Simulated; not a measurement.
# CsCrBr3: results and run times by method

The system is a crystal of composition CsCrBr3. A run at the r²SCAN level (10 atoms, 4×4×4 k mesh) took 5.6 s, on 4 threads of an AMD EPYC 9R45 (Zen 5).

Cell: 10 atoms, space group P6_3mc, edges of 7.588, 7.588 and 6.506 Å, angles of 90°, 90° and 120°, 32.44 Å³ per atom. Single points with forces and stress, computed with an electronic-structure code.
- PBE (plane waves to 420 eV with PAW; 3×3×3 mesh; spin-polarised): 11 s on 2 threads of an Intel Xeon 6975P-C (Granite Rapids); gap 0.04 eV, pressure 0.5 GPa, largest force 0.564 eV/Å, net moment 8.00 μB
- r²SCAN (plane waves to 500 eV with PAW (an earlier set); 4×4×4 mesh; no spin polarisation; also fields on a grid): 5.6 s on 4 threads of an AMD EPYC 9R45 (Zen 5); no gap, pressure −3.2 GPa, largest force 0.842 eV/Å

No ratio is drawn from the two times, since the runs differ in hardware and settings. The forces show that the atoms are well away from equilibrium.

The r²SCAN run was launched with `dft run input.yaml --threads 4 --pin off --max-ram 10240MiB --backend cpu --events-out ev --progress --plain --runs-dir out`.

Times are wall-clock times, each measured once on a shared host, where other jobs can slow it. The times of the program are those of a development build of December 2026. Gaps are read on the k mesh, which can miss the band edges. Results belong to these settings; their convergence is not shown here.
